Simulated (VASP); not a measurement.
# How long does r²SCAN take for RbAg4?

The system is a crystal of composition RbAg4. A run at the r²SCAN level (5 atoms, 6×6×8 k mesh) took 7.7 min in VASP, with 1 MPI rank on an AMD EPYC (Zen 5). Every run below took under ten minutes.

Cell: 5 atoms, space group P-6m2, edges of 5.780, 5.780 and 4.649 Å, angles of 90°, 90° and 120°, 26.89 Å³ per atom. Single points with forces and stress, computed with VASP 6.6.1. Settings: a 6×6×8 k mesh; no spin polarisation.

| Method | Basis | Gap (eV) | Pressure (GPa) | Largest force (eV/Å) | Wall time | Hardware |
| --- | --- | --- | --- | --- | --- | --- |
| PBE | PAW (Ag, Rb_sv), 500 eV | none | 0.0 | 0.004 | 87 s | 1 MPI rank, Intel Xeon |
| r²SCAN | PAW (Ag, Rb_sv), 550 eV | none | −1.8 | 0.041 | 7.7 min | 1 MPI rank, AMD EPYC (Zen 5) |

No cost ratio is given, since the runs differ in hardware and settings. The time of r²SCAN includes a first step with PBE, which took 1.9 min.

Each step of the r²SCAN run was launched with `mpirun -np 1 vasp_std > vasp.out`.

Each time is the wall time of a single run on a host shared with other jobs, which makes it rough. The results hold for the settings shown, and need not be converged.
